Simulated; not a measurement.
# CHAgO: results and run times by method

CHAgO (SMILES O=[CH][Ag]) has 4 atoms, and is taken here as neutral and with spin multiplicity 1. A run at the CCSD(T)/def2-TZVPP level (132 basis functions) needed 23 s, on 2 threads of an Arm Neoverse V2. Every run below took under a minute.

Neighbour distances: Ag–C 2.07 Å, C–O 1.19 Å, C–H 1.12 Å. Single points, computed with an electronic-structure code. Settings: core potential. Each one ran with 2 threads of an Arm Neoverse V2.

| Method | Basis | Energy (hartree) | Correlation energy (hartree) | HOMO–LUMO gap (eV) | Dipole (D) | Wall time | Notes |
| --- | --- | --- | --- | --- | --- | --- | --- |
| PBE0 | def2-TZVPD (126 functions) | −260.79358 | – | 3.68 | 3.07 | 1.6 s | also forces |
| CCSD(T) | def2-TZVPP (132 functions) | −260.50111 | −1.08396 | – | – | 23 s | 2 frozen orbitals |

No ratio is drawn from the two times, since the runs differ in settings.

Another geometry was used too. Neighbour distances: Ag–C 2.13 Å, C–O 1.21 Å, C–H 1.13 Å. Single point, computed with an electronic-structure code. Settings: def2-SVP (64 functions); no search from other starts; core potential. r²SCAN-D4 took 0.86 s on 2 threads of an Arm Neoverse V2. Result: energy −260.74710 hartree.

The CCSD(T)/def2-TZVPP run was launched with `dft run input.yaml --threads 2 --pin off --max-ram 4350MiB --events-out events.jsonl --progress --plain --runs-dir runs`.

Each time is the wall time of a single run on a shared host, where other jobs can slow it. The times of the program are those of a development build of December 2026. Unless noted, its times include a search for a lower state from other starts. The results hold for the settings shown, and need not be converged.
